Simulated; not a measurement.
# Timings for C5H9BrO: HF and r²SCAN

C5H9BrO (SMILES CC(CBr)C1CO1) has 16 atoms, and is taken here as neutral and with spin multiplicity 1. A run at the r²SCAN-D4/def2-SVP level (161 basis functions) took 2.0 s, on 4 threads of an Arm Neoverse V2. Every run below took under ten seconds.

Neighbour distances: C–Br 1.95 Å, C–O 1.40 Å, C–C 1.46 to 1.53 Å, C–H 1.08 to 1.10 Å. Single points, computed with an electronic-structure code. Hardware for each run: 4 threads of an Arm Neoverse V2.
- r²SCAN-D4 (def2-SVP, 161 functions; no search from other starts): 2.0 s; energy −2844.61044 hartree
- HF (STO-3G, 57 functions): 0.22 s; energy −2810.75675 hartree

No cost ratio is given, since the runs differ in settings.

The r²SCAN-D4/def2-SVP run was launched with `dft run input.yaml --threads 4 --pin off --max-ram 7830MiB --events-out events.jsonl --progress --plain --runs-dir runs`.

Each time is the wall time of a single run on a shared host, where other jobs can slow it. The times of the program are those of a development build of December 2026. Unless noted, its times include a search for a lower state from other starts. Results belong to these settings; their convergence is not shown here.
